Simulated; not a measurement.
# Timings for W31: PBE and r²SCAN

The system is a supercell of composition W31. A run at the r²SCAN level (31 atoms, 2×2×2 k mesh) finished in 4.6 s, on one NVIDIA H100 GPU and 2 threads of an AMD EPYC 7R13 (Zen 3). Every run below took under ten seconds.

Cell: 31 atoms, edges of 9.006 Å, angles of 60°, 16.66 Å³ per atom. Single points with forces, run with an electronic-structure code. Settings: no spin polarisation. Each run used one NVIDIA H100 GPU and 2 threads of an AMD EPYC 7R13 (Zen 3).

| Method | Basis | k mesh | Gap (eV) | Largest force (eV/Å) | Wall time |
| --- | --- | --- | --- | --- | --- |
| PBE | PAW (an earlier set), 420 eV | 4×4×4 | none | 0.195 | 7.0 s |
| r²SCAN | PAW (an earlier set), 500 eV | 2×2×2 | none | 0.085 | 4.6 s |

No cost ratio is given, since the runs differ in settings.

Times are wall-clock times, each measured once on a host shared with other jobs, which makes it rough. Other jobs may have used the GPU too. The program was a development build of December 2026, and later builds may differ in speed. Results belong to these settings; their convergence is not shown here.
